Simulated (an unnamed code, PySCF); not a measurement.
HfHOF3: results and run times by method

HfHOF3 (SMILES [OH][Hf]([F])([F])[F]) has 6 atoms, and is taken here as neutral and with spin multiplicity 1. A run at the CCSD(T)/def2-TZVPP level (194 basis functions) needed 55 s in the unnamed code, on 4 threads of an Intel Xeon at 2.6 GHz.

Neighbour distances: Hf–F 1.91 Å, Hf–O 1.90 Å, O–H 0.95 Å. Single points, computed with the unnamed code. Settings: core potential. Each run used 4 threads of an Intel Xeon at 2.6 GHz.

Method     Basis                       Energy (hartree)  Correlation energy (hartree)  HOMO–LUMO gap (eV)  Dipole (D)  Wall time  Notes
LDA        def2-TZVPP (194 functions)  −421.34123        –                             7.20                –           0.65 s
BLYP-D4    def2-TZVPP (194 functions)  −423.85406        –                             7.01                –           1.1 s
B97M-V     def2-TZVPP (194 functions)  −423.76349        –                             7.71                –           4.1 s
r²SCAN-D4  def2-TZVPP (194 functions)  −423.75914        –                             8.14                2.63        2.3 s      also forces
HSE06-D4   def2-TZVPP (194 functions)  −423.49344        –                             8.88                –           1.6 s
LC-ωPBE    def2-TZVPP (194 functions)  −423.70837        –                             14.40               –           1.4 s
PBE0-D4    def2-TZVPP (194 functions)  −423.51013        –                             9.64                –           1.2 s
B2PLYP     def2-TZVPP (194 functions)  −423.58941        –                             –                   –           2.6 s      4 frozen orbitals
MP2        def2-QZVPP (339 functions)  −423.23149        −1.45465                      –                   –           5.5 s      4 frozen orbitals
RPA@PBE    def2-TZVPP (194 functions)  −423.60511        −1.93285                      –                   –           2.7 s      4 frozen orbitals
CCSD(T)    def2-TZVPP (194 functions)  −423.10471        −1.34636                      –                   –           55 s       4 frozen orbitals

At the same numerical settings on the same kind of machine, B2PLYP/def2-TZVPP took about 2.2 times as long as BLYP-D4/def2-TZVPP, RPA@PBE/def2-TZVPP about 2.3 times and CCSD(T)/def2-TZVPP about 47 times. No ratio to BLYP-D4/def2-TZVPP is drawn for r²SCAN-D4/def2-TZVPP or MP2/def2-QZVPP, since the runs differ in settings.

Neighbour distances: Hf–F 1.91 Å, Hf–O 1.90 Å, O–H 0.95 Å. Single point, computed with PySCF 2.14.0. Settings: ANO-RCC-VDZ (97 functions); sfX2C. G₀W₀@PBE result: HOMO–LUMO gap 14.12 eV.

The GW gap is that between quasiparticle levels.

The CCSD(T)/def2-TZVPP run was launched with:
    dft run in.yaml --threads 4 --pin off --events-out ev --progress --plain --max-ram 10444MiB

Each time is the wall time of a single run on a host shared with other jobs, which makes it rough. The unnamed code was a development build of December 2026, and later builds may differ in speed. Unless noted, its times include a search for a lower state from other starts. Results belong to these settings; their convergence is not shown here.
